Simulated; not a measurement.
# How long does CCSD(T) take for C2H9AlGeS?

C2H9AlGeS has 14 atoms, and is taken here as neutral and with spin multiplicity 1. A run at the CCSD(T)/def2-SVP level (141 basis functions) finished in 13 s, on 2 threads of an Intel Xeon 6975P-C (Granite Rapids). Every run below took under a minute.

Neighbour distances include: Ge–C 1.94 Å, Al–S 2.52 Å, C–S 1.87 Å, Al–C 1.96 to 1.97 Å. Single points, computed with an electronic-structure code. Hardware for each run: 2 threads of an Intel Xeon 6975P-C (Granite Rapids).
- MP2 (def2-TZVPP, 320 functions; 21 frozen orbitals): 8.4 s; energy −2796.71781 hartree, correlation energy −0.88364 hartree
- CCSD(T) (def2-SVP, 141 functions; 21 frozen orbitals): 13 s; energy −2796.07265 hartree, correlation energy −0.81322 hartree

No cost ratio is given, since the runs differ in settings.

Another geometry was used too. Neighbour distances include: Ge–C 1.97 Å, Al–S 2.44 Å, C–S 1.89 Å, Al–C 1.98 to 2.01 Å. Single point, run with an electronic-structure code. Settings: def2-SVP (141 functions); no search from other starts. r²SCAN-D4 took 1.9 s on 2 threads of an Intel Xeon 6975P-C (Granite Rapids). Result: energy −2798.60959 hartree, HOMO–LUMO gap 5.43 eV.

The CCSD(T)/def2-SVP run was launched with `dft run input.yaml --threads 2 --pin off --max-ram 5220MiB --events-out events.jsonl --progress --plain --runs-dir runs`.

Times are wall-clock times, each measured once on a host shared with other jobs, which makes it rough. The times of the program are those of a development build of December 2026. Unless noted, its times include a search for a lower state from other starts. Results belong to these settings; their convergence is not shown here.
